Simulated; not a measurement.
# TiNH2Cl3: results and run times by method

TiNH2Cl3 has 7 atoms, and is taken here with a charge of −1 and with spin multiplicity 2. A run at the PBE0-D4/def2-TZVPD level (241 basis functions) finished in 45 s, on 4 threads of an Arm Neoverse V2, building on an earlier run. Every run below took under a minute.

Neighbour distances: Ti–Cl 2.18 to 2.20 Å, Ti–N 1.83 Å, N–H 1.02 Å. Single points, run with an electronic-structure code. Settings: def2-TZVPD (241 functions); unrestricted; no search from other starts; started from an earlier run. Hardware for each run: 4 threads of an Arm Neoverse V2.

| Method | Energy (hartree) | Wall time |
| --- | --- | --- |
| PBE-D4 | −2285.56162 | 8.0 s |
| r²SCAN-D4 | −2286.26024 | 17 s |
| PBE0-D4 | −2285.69075 | 45 s |

No ratio to PBE-D4 is drawn for r²SCAN-D4 or PBE0-D4, because of a start from an earlier run. The highest filled level lies above zero in at least one run, where the extra charge is then held only by the finite basis.

The PBE0-D4 run was launched with `dft run in.yaml --threads 4 --pin off --events-out ev --progress --plain --max-ram 3916MiB`.

Each time is the wall time of a single run on a host shared with other jobs, which makes it rough. The times of the program are those of a development build of December 2026. Results belong to these settings; their convergence is not shown here.
